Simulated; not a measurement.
# How long does CCSD(T) take for CH4NaSi?

CH4NaSi has 7 atoms, and is taken here with a charge of −1 and with spin multiplicity 1. A run at the CCSD(T)/def2-TZVPPD level (188 basis functions) took 31 s, on 2 threads of an Intel Xeon Platinum 8488C (Sapphire Rapids). Every run below took under a minute.

Neighbour distances include: Na–Si 2.93 Å, Si–C 1.75 Å, Si–H 1.53 Å, Na–H 2.02 Å. Single points, run with an electronic-structure code. Settings: def2-TZVPPD (188 functions). Each run used 2 threads of an Intel Xeon Platinum 8488C (Sapphire Rapids).

| Method | Energy (hartree) | Correlation energy (hartree) | HOMO–LUMO gap (eV) | Wall time | Notes |
| --- | --- | --- | --- | --- | --- |
| PBE-D4 | −491.96625 | – | – | 1.7 s |  |
| r²SCAN-D4 | −492.19931 | – | – | 2.9 s |  |
| B3LYP-D4 | −492.34040 | – | – | 2.7 s |  |
| PBE0-D4 | −492.00961 | – | 3.78 | 2.2 s |  |
| ωB97M-V | −492.21794 | – | – | 7.0 s |  |
| CCSD(T) | −491.49702 | −0.55640 | – | 31 s | 7 frozen orbitals |

On like hardware and at like settings, r²SCAN-D4 took about 1.7 times as long as PBE-D4, ωB97M-V about 4.1 times and CCSD(T) about 18 times.

The CCSD(T) run was launched with `dft run in.yaml --threads 2 --pin off --events-out ev --progress --plain --max-ram 4352MiB`.

Each time is the wall time of a single run on a shared host, where other jobs can slow it. The times of the program are those of a development build of December 2026. Unless noted, its times include a search for a lower state from other starts. Results belong to these settings; their convergence is not shown here.
